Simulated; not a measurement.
# The cost of calculations on InBiO3

The system is a crystal of composition InBiO3. A run at the r²SCAN level (10 atoms, 6×6×6 k mesh) took 23 s, on 1 thread of an Intel Xeon 6975P-C (Granite Rapids).

Cell: 10 atoms, space group R3c, edges of 6.030 Å, angles of 58.7°, 15.03 Å³ per atom. Single points, computed with an electronic-structure code. Settings: a 6×6×6 k mesh; no spin polarisation. Each one ran with 1 thread of an Intel Xeon 6975P-C (Granite Rapids).
- PBE (plane waves to 420 eV with PAW; started from an earlier run; also analysis of states): 21 s; gap 2.97 eV
- r²SCAN (plane waves to 500 eV with PAW; also forces and stress): 23 s; gap 3.45 eV, pressure −5.0 GPa, largest force 0.315 eV/Å

No ratio is drawn from the two times, since the runs differ in settings.

The r²SCAN run was launched with `dft run input.yaml --threads 1 --pin off --max-ram 2560MiB --backend cpu --events-out ev --progress --plain --runs-dir out`.

Times are wall-clock times, each measured once on a shared host, where other jobs can slow it. The program was a development build of December 2026, and later builds may differ in speed. Gaps are read on the k mesh, which can miss the band edges. Results belong to these settings; their convergence is not shown here.
